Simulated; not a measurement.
# Timings for CH6BeSi: PBE, CCSD(T) and more

CH6BeSi has 9 atoms, and is taken here with a charge of +1 and with spin multiplicity 2. A run at the CCSD(T)/def2-TZVPP level (176 basis functions) took 4.4 min, on 4 threads of an Intel Xeon at 2.5 GHz, building on an earlier run.

Neighbour distances: Be–Si 2.19 Å, Be–C 1.67 Å, Si–H 1.49 Å, C–H 1.10 Å. Single points, computed with an electronic-structure code. Settings: unrestricted. Each run used 4 threads of an Intel Xeon at 2.5 GHz.

| Method | Basis | Energy (hartree) | Correlation energy (hartree) | Wall time | Notes |
| --- | --- | --- | --- | --- | --- |
| PBE-D4 | def2-TZVP (123 functions) | −345.35896 | – | 3.0 s | no search from other starts; started from an earlier run |
| r²SCAN-D4 | def2-TZVP (123 functions) | −345.53784 | – | 4.6 s | no search from other starts; started from an earlier run |
| PBE0-D4 | def2-TZVP (123 functions) | −345.39907 | – | 4.3 s |  |
| CCSD(T) | def2-TZVPP (176 functions) | −345.02504 | −0.41657 | 4.4 min | 6 frozen orbitals; no search from other starts; started from an earlier run |

No ratio to PBE-D4/def2-TZVP is drawn for r²SCAN-D4/def2-TZVP, PBE0-D4/def2-TZVP or CCSD(T)/def2-TZVPP, because of different settings or a start from an earlier run.

The CCSD(T)/def2-TZVPP run was launched with `dft run in.yaml --threads 4 --pin off --events-out ev --progress --plain --max-ram 3916MiB`.

Times are wall-clock times, each measured once on a host shared with other jobs, which makes it rough. The program was a development build of December 2026, and later builds may differ in speed. Unless noted, its times include a search for a lower state from other starts. The results hold for the settings shown, and need not be converged.
